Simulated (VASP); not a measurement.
# What PBE and r²SCAN cost for Li5B

The system is a slab of composition Li5B. A run at the r²SCAN level (6 atoms, 8×8×1 k mesh) needed 17 min in VASP, with 1 MPI rank on an Intel Xeon 6975P-C (Granite Rapids).

Cell: 6 atoms, edges of 3.477, 3.477 and 25.954 Å, angles of 90°. Single point with forces, stress and fields on a grid, computed with VASP 6.6.1. Settings: plane waves to 520 eV with PAW (B, Li_sv); an 8×8×1 k mesh; no spin polarisation. r²SCAN took 17 min with 1 MPI rank on an Intel Xeon 6975P-C (Granite Rapids). Result: no gap, largest force 0.028 eV/Å.

The time of r²SCAN includes a first step with PBE, which took 2.2 min. A busy host probably lengthened the run of r²SCAN.

Another structure of this composition: 6 atoms, edges of 3.490, 3.490 and 25.713 Å, angles of 90°. Single point with forces and stress, run with VASP 6.6.1. Settings: plane waves to 520 eV with PAW (B, Li_sv); a 9×9×1 k mesh; no spin polarisation. PBE-D3(BJ) took 2.9 min with 1 MPI rank on an Intel Xeon Platinum 8559C (Emerald Rapids). Result: no gap, largest force 0.053 eV/Å.

Each step of the r²SCAN run was launched with `mpirun -np 1 vasp_std > vasp.out`.

Times are wall-clock times, each measured once on a host shared with other jobs, which makes it rough. Results belong to these settings; their convergence is not shown here.
